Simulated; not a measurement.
# Timings for Ni3Ga: PBE and r²SCAN

The system is a crystal of composition Ni3Ga. A relaxation of cell and atoms at the r²SCAN level (4 atoms, 14×14×14 k mesh) needed 4.7 min, on 1 thread of an Intel Xeon Platinum 8488C (Sapphire Rapids). Every run below took under five minutes.

Starting cell: 4 atoms, space group Pm-3m, edges of 3.583 Å, angles of 90°, 11.50 Å³ per atom. Relaxations of cell and atoms, computed with an electronic-structure code. Further output: populations. Settings: a 14×14×14 k mesh; spin-polarised.

| Method | Basis | Relaxed volume (Å³/atom) | Gap (eV) | Net moment (μB) | Wall time | Hardware | Notes |
| --- | --- | --- | --- | --- | --- | --- | --- |
| PBE | PAW, 420 eV | 11.52 | none | 0.81 | 3.3 min | 1 thread, Intel Xeon Platinum 8259CL (Cascade Lake) | also fields on a grid |
| r²SCAN | PAW, 500 eV | 11.08 | none | 0.95 | 4.7 min | 1 thread, Intel Xeon Platinum 8488C (Sapphire Rapids) |  |

No ratio is drawn from the two times, since the runs differ in hardware and settings.

The r²SCAN run was launched with `dft run input.yaml --threads 1 --pin off --max-ram 2560MiB --backend cpu --events-out ev --progress --plain --runs-dir out`.

Each time is the wall time of a single run on a host shared with other jobs, which makes it rough. The times of the program are those of a development build of December 2026. With spin, its times can include a search for a lower state. Some runs may not have reached the lowest state. The results hold for the settings shown, and need not be converged.
